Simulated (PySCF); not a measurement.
What TPSS and B3LYP cost for C5H10O3

C5H10O3 (SMILES COC(OC)C(C)=O) has 18 atoms, and is taken here as neutral and with spin multiplicity 1. A run at the B3LYP-D3(BJ)/ma-def2-SVP level (194 basis functions) finished in 37 s in PySCF, on 1 thread of an Intel Xeon at 2.7 GHz. Every run below took under a minute.

Neighbour distances: C–O 1.21 to 1.40 Å, C–C 1.50 to 1.53 Å, C–H 1.10 to 1.11 Å. Single points, computed with PySCF 2.14.0 (with in-house routines). Settings: density fitting. Hardware for each run: 1 thread of an Intel Xeon at 2.7 GHz.

Method        Basis                        Energy (hartree)  HOMO–LUMO gap (eV)  Dipole (D)  Wall time  Notes
TPSS-D3(BJ)   6-31G (92 functions)         −422.13060        3.85                2.33        13 s
B3LYP-D3(BJ)  ma-def2-SVP (194 functions)  −421.92932        5.91                2.81        37 s       continuum solvent, chloroform
ωB97X-D3(BJ)  pcseg-1 (162 functions)      −422.25363        11.32               2.34        22 s

No ratio to TPSS-D3(BJ)/6-31G is drawn for B3LYP-D3(BJ)/ma-def2-SVP or ωB97X-D3(BJ)/pcseg-1, since the runs differ in settings.

Times are wall-clock times, each measured once on a host shared with other jobs, which makes it rough. Results belong to these settings; their convergence is not shown here.
